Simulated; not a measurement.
# What HF and r²SCAN cost for BGeH5O2

BGeH5O2 (SMILES BO.[O]=[GeH2]) has 9 atoms, and is taken here as neutral and with spin multiplicity 1. A run at the r²SCAN-D4/def2-SVP level (99 basis functions) needed 1.7 s, on 2 threads of an Intel Xeon Platinum 8488C (Sapphire Rapids). Every run below took under ten seconds.

Neighbour distances include: Ge–O 1.58 Å, B–O 1.33 Å, Ge–H 1.52 Å, O–H 0.96 Å. No bond of normal length joins BH3O and GeH2O, which come within 2.35 Å. Single points, run with an electronic-structure code. Each one ran with 2 threads of an Intel Xeon Platinum 8488C (Sapphire Rapids).

| Method | Basis | Energy (hartree) | HOMO–LUMO gap (eV) | Wall time | Notes |
| --- | --- | --- | --- | --- | --- |
| r²SCAN-D4 | def2-SVP (99 functions) | −2254.79233 | 4.12 | 1.7 s | no search from other starts |
| HF | STO-3G (38 functions) | −2226.66448 | – | 0.30 s |  |

No cost ratio is given, since the runs differ in settings.

The r²SCAN-D4/def2-SVP run was launched with `dft run input.yaml --threads 2 --pin off --max-ram 4350MiB --events-out events.jsonl --progress --plain --runs-dir runs`.

Each time is the wall time of a single run on a shared host, where other jobs can slow it. The program was a development build of December 2026, and later builds may differ in speed. Unless noted, its times include a search for a lower state from other starts. Results belong to these settings; their convergence is not shown here.
